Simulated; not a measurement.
# How long does CCSD(T) take for C3H9AlSi?

C3H9AlSi (SMILES CC1[CH2][AlH][SiH2]1) has 14 atoms, and is taken here as neutral and with spin multiplicity 1. A run at the CCSD(T)/def2-TZVPP level (303 basis functions) needed 11 min, on 4 threads of an Arm Neoverse V2.

Neighbour distances include: Al–Si 2.42 Å, Si–C 1.93 Å, Al–C 1.97 Å, C–C 1.52 to 1.55 Å. Single points, run with an electronic-structure code. Hardware for each run: 4 threads of an Arm Neoverse V2.

| Method | Basis | Energy (hartree) | Correlation energy (hartree) | HOMO–LUMO gap (eV) | Dipole (D) | Wall time | Notes |
| --- | --- | --- | --- | --- | --- | --- | --- |
| PBE-D4 | def2-TZVPP (303 functions) | −651.23006 | – | 3.14 | 0.83 | 3.1 s | also forces |
| r²SCAN-D4 | def2-TZVPP (303 functions) | −651.55065 | – | 3.59 | 0.82 | 6.0 s | also forces |
| B3LYP-D4 | def2-TZVPP (303 functions) | −651.74852 | – | 4.55 | 0.78 | 6.5 s | also forces |
| PBE0-D4 | def2-TZVPP (303 functions) | −651.30460 | – | 4.91 | – | 3.8 s |  |
| ωB97X-V | def2-TZVPP (303 functions) | −651.56195 | – | 9.02 | – | 10 s |  |
| B2PLYP | def2-TZVPP (303 functions) | −651.31977 | – | – | – | 7.5 s | 13 frozen orbitals |
| MP2 | def2-QZVPP (581 functions) | −650.50213 | −0.77072 | – | – | 32 s | 13 frozen orbitals |
| CCSD(T) | def2-TZVPP (303 functions) | −650.52733 | −0.81692 | – | – | 11 min | 13 frozen orbitals |

On like hardware and at like settings, r²SCAN-D4/def2-TZVPP took about 2.0 times as long as PBE-D4/def2-TZVPP, and B3LYP-D4/def2-TZVPP about 2.1 times. No ratio to PBE-D4/def2-TZVPP is drawn for the other higher levels, since the runs differ in settings.

The CCSD(T)/def2-TZVPP run was launched with `dft run in.yaml --threads 4 --pin off --events-out ev --progress --plain --max-ram 10444MiB`.

Each time is the wall time of a single run on a shared host, where other jobs can slow it. The times of the program are those of a development build of December 2026. Unless noted, its times include a search for a lower state from other starts. Results belong to these settings; their convergence is not shown here.
